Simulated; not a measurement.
MgHgTe2: results and run times by method

The system is a crystal of composition MgHgTe2. A run at the G₀W₀@PBE level (4 atoms, 4×4×4 k mesh) finished in 6.9 min, on 2 threads of an Arm Neoverse V1. Every run below took under ten minutes.

Cell: 4 atoms, space group R3m, edges of 7.940 Å, angles of 33.9°, 34.62 Å³ per atom. Single points, run with an electronic-structure code. Settings: no spin polarisation.

Method    Basis        k mesh  Gap (eV)  Pressure (GPa)  Largest force (eV/Å)  Wall time  Hardware                    Notes
PBE       PAW, 420 eV  4×4×4   0.27      1.1             0.094                 3.0 s      4 threads, Arm Neoverse N1  also forces and stress
r²SCAN    PAW, 500 eV  6×6×6   0.61      0.0             0.000                 21 s       2 threads, Arm Neoverse V1  also forces, stress and bands on a path
HSE06     PAW, 420 eV  4×4×4   0.99      0.0             0.044                 89 s       4 threads, Arm Neoverse N1  also forces and stress
G₀W₀@PBE  PAW, 420 eV  4×4×4   0.72      –               –                     6.9 min    2 threads, Arm Neoverse V1  225 empty bands; screening to 80 eV; contour deformation

With matching settings and hardware, HSE06 took about 30 times as long as PBE. No ratio to PBE is drawn for r²SCAN or G₀W₀@PBE, since the runs differ in hardware and settings. From PBE to HSE06 the gap goes from 0.27 to 0.99 eV. The 0.72 eV of G₀W₀@PBE is a quasiparticle gap; its starting point has 0.27 eV.

The G₀W₀@PBE run was launched with:
    dft run input.yaml --threads 2 --pin off --max-ram 3686MiB --backend cpu --events-out ev --progress --plain --runs-dir out

Times are wall-clock times, each measured once on a host shared with other jobs, which makes it rough. The times of the program are those of a development build of December 2026. Gaps are read on the k mesh, which can miss the band edges. The results hold for the settings shown, and need not be converged.
